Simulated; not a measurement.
# The cost of calculations on B2H2Cl4

B2H2Cl4 (SMILES Cl[BH-]1[Cl+][BH-](Cl)[Cl+]1) has 8 atoms, and is taken here as neutral and with spin multiplicity 1. A run at the CCSD(T)/def2-TZVPP level (258 basis functions) needed 3.3 min, on 4 threads of an Arm Neoverse V2. Every run below took under five minutes.

Neighbour distances: B–Cl 1.76 to 1.96 Å, B–H 1.19 Å. Single points, run with an electronic-structure code. Each run used 4 threads of an Arm Neoverse V2.

| Method | Basis | Energy (hartree) | Correlation energy (hartree) | HOMO–LUMO gap (eV) | Dipole (D) | Wall time | Notes |
| --- | --- | --- | --- | --- | --- | --- | --- |
| LDA | def2-TZVPP (258 functions) | −1885.39892 | – | 5.21 | – | 1.6 s |  |
| revPBE-D4 | def2-TZVPP (258 functions) | −1891.57926 | – | 5.40 | – | 2.6 s |  |
| B97M-V | def2-TZVPP (258 functions) | −1891.44794 | – | 6.07 | – | 12 s |  |
| r²SCAN-D4 | def2-TZVPP (258 functions) | −1891.75365 | – | 5.92 | 0.01 | 6.5 s | also forces |
| HSE06-D4 | def2-TZVPP (258 functions) | −1891.20437 | – | 6.90 | – | 4.7 s |  |
| PBE0-D4 | def2-TZVPP (258 functions) | −1891.23924 | – | 7.69 | – | 4.4 s |  |
| ωB97X-V | def2-TZVPP (258 functions) | −1891.62097 | – | 12.32 | – | 10 s |  |
| PBE-QIDH | def2-TZVPP (258 functions) | −1890.89193 | – | – | – | 7.0 s | 22 frozen orbitals |
| MP2 | def2-QZVPP (454 functions) | −1889.84310 | −1.08149 | – | – | 22 s | 22 frozen orbitals |
| RPA@PBE | def2-TZVPP (258 functions) | −1890.26716 | −1.62862 | – | – | 5.5 s | 22 frozen orbitals |
| CCSD(T) | def2-TZVPP (258 functions) | −1889.81338 | −1.10451 | – | – | 3.3 min | 22 frozen orbitals |

On like hardware and at like settings, PBE-QIDH/def2-TZVPP took about 4.5 times as long as LDA/def2-TZVPP, RPA@PBE/def2-TZVPP about 3.6 times and CCSD(T)/def2-TZVPP about 130 times. No ratio to LDA/def2-TZVPP is drawn for r²SCAN-D4/def2-TZVPP or MP2/def2-QZVPP, since the runs differ in settings.

The CCSD(T)/def2-TZVPP run was launched with `dft run in.yaml --threads 4 --pin off --events-out ev --progress --plain --max-ram 10444MiB`.

Each time is the wall time of a single run on a shared host, where other jobs can slow it. The program was a development build of December 2026, and later builds may differ in speed. Unless noted, its times include a search for a lower state from other starts. Results belong to these settings; their convergence is not shown here.
